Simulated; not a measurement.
# C2H9NO2Sn at 8 levels of theory: results, times and hardware

C2H9NO2Sn (SMILES C[O][SnH]([NH2])[O]C) has 15 atoms, and is taken here as neutral and with spin multiplicity 1. A run at the CCSD(T)/def2-TZVPP level (331 basis functions) finished in 24 s, on one NVIDIA H100 GPU and 2 threads of an AMD EPYC 7R13 (Zen 3).

Neighbour distances include: Sn–O 1.95 to 1.96 Å, Sn–N 2.00 Å, C–O 1.41 Å, Sn–H 1.71 Å. Single points, run with an electronic-structure code. Settings: core potential. Each run used one NVIDIA H100 GPU and 2 threads of an AMD EPYC 7R13 (Zen 3).

| Method | Basis | Energy (hartree) | Correlation energy (hartree) | HOMO–LUMO gap (eV) | Dipole (D) | Wall time | Notes |
| --- | --- | --- | --- | --- | --- | --- | --- |
| PBE-D4 | def2-TZVPP (331 functions) | −500.92269 | – | 4.59 | 1.41 | 6.5 s | also forces |
| r²SCAN-D4 | def2-TZVPP (331 functions) | −501.18581 | – | 5.25 | 1.47 | 5.5 s | also forces |
| PBE0-D4 | def2-TZVPP (331 functions) | −500.94504 | – | 7.15 | – | 7.0 s |  |
| ωB97M-V | def2-TZVPP (331 functions) | −501.09172 | – | 11.29 | 1.57 | 14 s | also forces |
| ωB97X-V | def2-TZVPP (331 functions) | −501.15042 | – | 11.68 | – | 7.5 s |  |
| B2PLYP | def2-TZVPP (331 functions) | −500.83203 | – | – | – | 9.5 s | 9 frozen orbitals |
| MP2 | def2-QZVPP (637 functions) | −500.30957 | −1.66351 | – | – | 10 s | 9 frozen orbitals |
| CCSD(T) | def2-TZVPP (331 functions) | −500.08324 | −1.45432 | – | – | 24 s | 9 frozen orbitals |

No ratio to PBE-D4/def2-TZVPP is drawn for the higher levels, because of different settings or a GPU on a shared host.

The CCSD(T)/def2-TZVPP run was launched with `dft run in.yaml --threads 2 --pin off --events-out ev --progress --plain --max-ram 32768MiB --backend cuda --devices 0, --max-vram 18GiB`.

Times are wall-clock times, each measured once on a host shared with other jobs, which makes it rough. Other jobs may have used the GPU too. The program was a development build of December 2026, and later builds may differ in speed. Unless noted, its times include a search for a lower state from other starts. The results hold for the settings shown, and need not be converged.
